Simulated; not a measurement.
# Timings for CH2BrClOSi: LDA, CCSD(T) and more

CH2BrClOSi (SMILES ClC1(Br)O[SiH2]1) has 7 atoms, and is taken here as neutral and with spin multiplicity 1. A run at the CCSD(T)/def2-TZVPP level (222 basis functions) took 92 s, on 4 threads of an Intel Xeon Platinum 8175M (Skylake). Every run below took under five minutes.

Neighbour distances include: C–Br 1.93 Å, C–Cl 1.75 Å, Si–O 1.69 Å, Si–C 1.81 Å. Single points, run with an electronic-structure code. Each run used 4 threads of an Intel Xeon Platinum 8175M (Skylake).

| Method | Basis | Energy (hartree) | Correlation energy (hartree) | HOMO–LUMO gap (eV) | Dipole (D) | Wall time | Notes |
| --- | --- | --- | --- | --- | --- | --- | --- |
| LDA | def2-TZVPP (222 functions) | −3431.34828 | – | 3.96 | – | 1.9 s |  |
| revPBE-D4 | def2-TZVPP (222 functions) | −3438.05167 | – | 4.01 | – | 2.4 s |  |
| B97M-V | def2-TZVPP (222 functions) | −3437.74785 | – | 4.44 | – | 7.0 s |  |
| r²SCAN-D4 | def2-TZVPP (222 functions) | −3438.30085 | – | 4.42 | 3.08 | 4.8 s | also forces |
| HSE06-D4 | def2-TZVPP (222 functions) | −3437.72231 | – | 5.26 | – | 4.0 s |  |
| PBE0-D4 | def2-TZVPP (222 functions) | −3437.73746 | – | 6.04 | – | 3.9 s |  |
| ωB97X-V | def2-TZVPP (222 functions) | −3438.03965 | – | 10.39 | – | 8.0 s |  |
| PBE-QIDH | def2-TZVPP (222 functions) | −3437.23404 | – | – | – | 6.0 s | 21 frozen orbitals |
| MP2 | def2-QZVPP (403 functions) | −3436.20791 | −1.35765 | – | – | 24 s | 21 frozen orbitals |
| RPA@PBE | def2-TZVPP (222 functions) | −3436.23929 | −1.53873 | – | – | 4.0 s | 21 frozen orbitals |
| CCSD(T) | def2-TZVPP (222 functions) | −3435.82821 | −1.05461 | – | – | 92 s | 21 frozen orbitals |

With matching settings and hardware, PBE-QIDH/def2-TZVPP took about 3.2 times as long as LDA/def2-TZVPP, RPA@PBE/def2-TZVPP about 2.1 times and CCSD(T)/def2-TZVPP about 48 times. No ratio to LDA/def2-TZVPP is drawn for r²SCAN-D4/def2-TZVPP or MP2/def2-QZVPP, since the runs differ in settings.

The CCSD(T)/def2-TZVPP run was launched with `dft run in.yaml --threads 4 --pin off --events-out ev --progress --plain --max-ram 10444MiB`.

Times are wall-clock times, each measured once on a host shared with other jobs, which makes it rough. The program was a development build of December 2026, and later builds may differ in speed. Unless noted, its times include a search for a lower state from other starts. The results hold for the settings shown, and need not be converged.
